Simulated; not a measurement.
# The cost of calculations on Rb2PdC2

The system is a crystal of composition Rb2PdC2. A run at the r²SCAN level (5 atoms, 6×6×6 k mesh) took 4.8 s, on 1 thread of an AMD EPYC 9R45 (Zen 5).

Starting cell: 5 atoms, space group P6/mmm, edges of 5.699, 5.699 and 5.191 Å, angles of 90°, 90° and 120°, 29.20 Å³ per atom. Relaxation of cell and atoms, run with an electronic-structure code. Settings: plane waves to 420 eV with PAW; a 6×6×4 k mesh; no spin polarisation. PBE took 5.8 s on 1 thread of an AMD EPYC 9R45 (Zen 5). Result: relaxed volume 29.38 Å³/atom, gap 1.37 eV.

Another cell: 5 atoms, space group P6/mmm, edges of 5.703, 5.703 and 5.210 Å, angles of 90°, 90° and 120°, 29.35 Å³ per atom. Single point with forces and stress, computed with an electronic-structure code. Settings: plane waves to 500 eV with PAW; a 6×6×6 k mesh; no spin polarisation. r²SCAN took 4.8 s on 1 thread of an AMD EPYC 9R45 (Zen 5). Result: gap 1.46 eV, pressure −1.0 GPa, largest force 0.493 eV/Å.

The r²SCAN run was launched with `dft run input.yaml --threads 1 --pin off --max-ram 2560MiB --backend cpu --events-out ev --progress --plain --runs-dir out`.

Each time is the wall time of a single run on a shared host, where other jobs can slow it. The program was a development build of December 2026, and later builds may differ in speed. Gaps are read on the k mesh, which can miss the band edges. Results belong to these settings; their convergence is not shown here.
